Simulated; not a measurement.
Timings for GeNO2F: HF and r²SCAN

GeNO2F (SMILES N#[O+].[O]=[Ge-][F]) has 5 atoms, and is taken here as neutral and with spin multiplicity 1. A run at the r²SCAN-D4/def2-SVP level (88 basis functions) finished in 0.78 s, on 2 threads of an Intel Xeon 6975P-C (Granite Rapids). Every run below took under ten seconds.

Neighbour distances: Ge–F 1.86 Å, Ge–O 1.60 Å, N–O 1.13 Å. No bond of normal length joins GeOF and NO, which come within 2.42 Å. Single points, computed with an electronic-structure code. Each one ran with 2 threads of an Intel Xeon 6975P-C (Granite Rapids).

Method     Basis                    Energy (hartree)  HOMO–LUMO gap (eV)  Wall time  Notes
r²SCAN-D4  def2-SVP (88 functions)  −2381.28024       0.68                0.78 s     no search from other starts
HF         STO-3G (38 functions)    −2350.95308       –                   0.24 s

No cost ratio is given, since the runs differ in settings.

The r²SCAN-D4/def2-SVP run was launched with:
    dft run input.yaml --threads 2 --pin off --max-ram 4350MiB --events-out events.jsonl --progress --plain --runs-dir runs

Each time is the wall time of a single run on a host shared with other jobs, which makes it rough. The program was a development build of December 2026, and later builds may differ in speed. Unless noted, its times include a search for a lower state from other starts. The results hold for the settings shown, and need not be converged.
